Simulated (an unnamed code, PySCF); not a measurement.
# C4H8BN at 3 levels of theory: results, times and hardware

C4H8BN (SMILES BN1CC=CC1) has 14 atoms, and is taken here as neutral and with spin multiplicity 1. An NMR calculation at the PBE0/pcSseg-1 level (142 basis functions) took 11 s in PySCF, on 1 thread of an Arm Neoverse V1.

Neighbour distances include: C–N 1.46 Å, B–N 1.38 Å, C–C 1.32 to 1.50 Å, C–H 1.07 to 1.10 Å. NMR calculations, computed with PySCF 2.14.0 (with in-house routines). Settings: density fitting; continuum solvent, chloroform. Hardware for each run: 1 thread of an Arm Neoverse V1.

| Method | Basis | Mean C shielding (ppm) | Mean H shielding (ppm) | HOMO–LUMO gap (eV) | Wall time | Notes |
| --- | --- | --- | --- | --- | --- | --- |
| LDA | 3-21G (70 functions) | 118.6 | 27.16 | 4.82 | 4.2 s | also field gradients and a triplet excitation |
| PBE0 | pcSseg-1 (142 functions) | 86.8 | 26.56 | 6.80 | 11 s |  |

No ratio is drawn from the two times, since the runs differ in settings.

Another geometry was used too. Neighbour distances include: C–N 1.46 Å, C–C 1.32 to 1.50 Å, B–N 1.38 Å, C–H 1.07 to 1.10 Å. Single point, computed with the unnamed code. Settings: def2-SVP (124 functions); no search from other starts; r²SCAN-D4 on 2 threads of an Intel Xeon at 2.7 GHz. Result: energy −236.51486 hartree.

The r²SCAN-D4/def2-SVP run was launched with `dft run input.yaml --threads 2 --pin off --max-ram 4350MiB --events-out events.jsonl --progress --plain --runs-dir runs`.

Times are wall-clock times, each measured once on a host shared with other jobs, which makes it rough. The unnamed code was a development build of December 2026. The results hold for the settings shown, and need not be converged.
